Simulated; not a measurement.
# What HF and r²SCAN cost for C3H8AlIn

C3H8AlIn has 13 atoms, and is taken here as neutral and with spin multiplicity 1. A run at the r²SCAN-D4/def2-SVP level (126 basis functions) took 3.3 s, on 2 threads of an Arm Neoverse V1. Every run below took under ten seconds.

Neighbour distances: In–Al 2.84 Å, C–C 1.30 Å, Al–H 1.55 to 1.67 Å, C–H 1.08 to 1.09 Å. No bond of normal length joins C3H4 and InAlH4, which come within 2.69 Å. Single points, computed with an electronic-structure code. Hardware for each run: 2 threads of an Arm Neoverse V1.

| Method | Basis | Energy (hartree) | Wall time | Notes |
| --- | --- | --- | --- | --- |
| r²SCAN-D4 | def2-SVP (126 functions) | −551.41278 | 3.3 s | no search from other starts; core potential |
| HF | STO-3G (59 functions) | −6038.52505 | 0.62 s |  |

No cost ratio is given, since the runs differ in settings.

The r²SCAN-D4/def2-SVP run was launched with `dft run input.yaml --threads 2 --pin off --max-ram 4350MiB --events-out events.jsonl --progress --plain --runs-dir runs`.

Times are wall-clock times, each measured once on a host shared with other jobs, which makes it rough. The times of the program are those of a development build of December 2026. Unless noted, its times include a search for a lower state from other starts. Results belong to these settings; their convergence is not shown here.
